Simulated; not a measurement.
# The cost of calculations on C2H6FIn

C2H6FIn (SMILES [CH3][InH][CH2]F) has 10 atoms, and is taken here as neutral and with spin multiplicity 1. A run at the CCSD(T)/def2-TZVPP level (227 basis functions) needed 2.4 min, on 4 threads of an Arm Neoverse V1. Every run below took under five minutes.

Neighbour distances: In–C 2.15 to 2.19 Å, C–F 1.39 Å, In–H 1.73 Å, C–H 1.09 to 1.10 Å. Single points, run with an electronic-structure code. Settings: core potential. Hardware for each run: 4 threads of an Arm Neoverse V1.

| Method | Basis | Energy (hartree) | Correlation energy (hartree) | HOMO–LUMO gap (eV) | Dipole (D) | Wall time | Notes |
| --- | --- | --- | --- | --- | --- | --- | --- |
| PBE-D4 | def2-TZVPP (227 functions) | −369.62929 | – | 3.66 | 1.00 | 2.2 s | also forces |
| r²SCAN-D4 | def2-TZVPP (227 functions) | −369.81134 | – | 4.19 | 1.10 | 4.3 s | also forces |
| B3LYP-D4 | def2-TZVPP (227 functions) | −369.91866 | – | 5.15 | 1.20 | 4.0 s | also forces |
| PBE0-D4 | def2-TZVPP (227 functions) | −369.64110 | – | 5.65 | – | 2.5 s |  |
| ωB97X-V | def2-TZVPP (227 functions) | −369.75628 | – | 9.69 | – | 7.0 s |  |
| B2PLYP | def2-TZVPP (227 functions) | −369.48581 | – | – | – | 4.8 s | 7 frozen orbitals |
| MP2 | def2-QZVPP (433 functions) | −369.04686 | −1.13289 | – | – | 17 s | 7 frozen orbitals |
| CCSD(T) | def2-TZVPP (227 functions) | −368.85890 | −0.95464 | – | – | 2.4 min | 7 frozen orbitals |

With matching settings and hardware, r²SCAN-D4/def2-TZVPP took about 2.0 times as long as PBE-D4/def2-TZVPP, and B3LYP-D4/def2-TZVPP about 1.8 times. No ratio to PBE-D4/def2-TZVPP is drawn for the other higher levels, since the runs differ in settings.

The CCSD(T)/def2-TZVPP run was launched with `dft run in.yaml --threads 4 --pin off --events-out ev --progress --plain --max-ram 10444MiB`.

Times are wall-clock times, each measured once on a shared host, where other jobs can slow it. The program was a development build of December 2026, and later builds may differ in speed. Unless noted, its times include a search for a lower state from other starts. Results belong to these settings; their convergence is not shown here.
